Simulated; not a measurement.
# What r²SCAN and CCSD(T) cost for C3H12BNO

C3H12BNO (SMILES CCC[NH2+][BH2-]O) has 18 atoms, and is taken here as neutral and with spin multiplicity 1. A run at the CCSD(T)/def2-SVP level (144 basis functions) finished in 21 s, on 4 threads of an Arm Neoverse V2. Every run below took under a minute.

Neighbour distances include: C–N 1.48 Å, B–O 1.43 Å, C–C 1.53 Å, B–N 1.70 Å. Single points, run with an electronic-structure code. Each one ran with 4 threads of an Arm Neoverse V2.
- MP2 (def2-TZVPP, 354 functions; 6 frozen orbitals): 6.0 s; energy −275.85936 hartree, correlation energy −1.12041 hartree
- CCSD(T) (def2-SVP, 144 functions; 6 frozen orbitals): 21 s; energy −275.43289 hartree, correlation energy −1.00600 hartree

No ratio is drawn from the two times, since the runs differ in settings.

Another geometry was used too. Neighbour distances include: C–N 1.46 Å, B–O 1.42 Å, C–C 1.53 Å, B–N 1.74 Å. Single point, computed with an electronic-structure code. Settings: def2-SVP (144 functions); no search from other starts. r²SCAN-D4 took 1.6 s on 4 threads of an Arm Neoverse V2. Result: energy −276.03990 hartree.

The CCSD(T)/def2-SVP run was launched with `dft run input.yaml --threads 4 --pin off --max-ram 7830MiB --events-out events.jsonl --progress --plain --runs-dir runs`.

Each time is the wall time of a single run on a shared host, where other jobs can slow it. The program was a development build of December 2026, and later builds may differ in speed. Unless noted, its times include a search for a lower state from other starts. Results belong to these settings; their convergence is not shown here.
